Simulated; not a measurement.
The cost of calculations on C2H6CuIn

C2H6CuIn has 10 atoms, and is taken here as neutral and with spin multiplicity 1. A run at the r²SCAN-D4/def2-SVP level (115 basis functions) took 2.9 s, on 2 threads of an Arm Neoverse V2. Every run below took under ten seconds.

Neighbour distances include: Cu–In 2.76 Å, In–C 2.71 Å, Cu–C 1.95 Å, C–C 1.34 Å. No bond of normal length joins C2H4CuIn, H and H, which come within 0.86 Å. Single points, computed with an electronic-structure code. Each one ran with 2 threads of an Arm Neoverse V2.

Method     Basis                     Energy (hartree)  Wall time  Notes
r²SCAN-D4  def2-SVP (115 functions)  −1910.12713       2.9 s      no search from other starts; core potential
HF         STO-3G (61 functions)     −7381.31767       5.1 s

No cost ratio is given, since the runs differ in settings.

The r²SCAN-D4/def2-SVP run was launched with:
    dft run input.yaml --threads 2 --pin off --max-ram 4350MiB --events-out events.jsonl --progress --plain --runs-dir runs

Each time is the wall time of a single run on a host shared with other jobs, which makes it rough. The program was a development build of December 2026, and later builds may differ in speed. Unless noted, its times include a search for a lower state from other starts. Results belong to these settings; their convergence is not shown here.
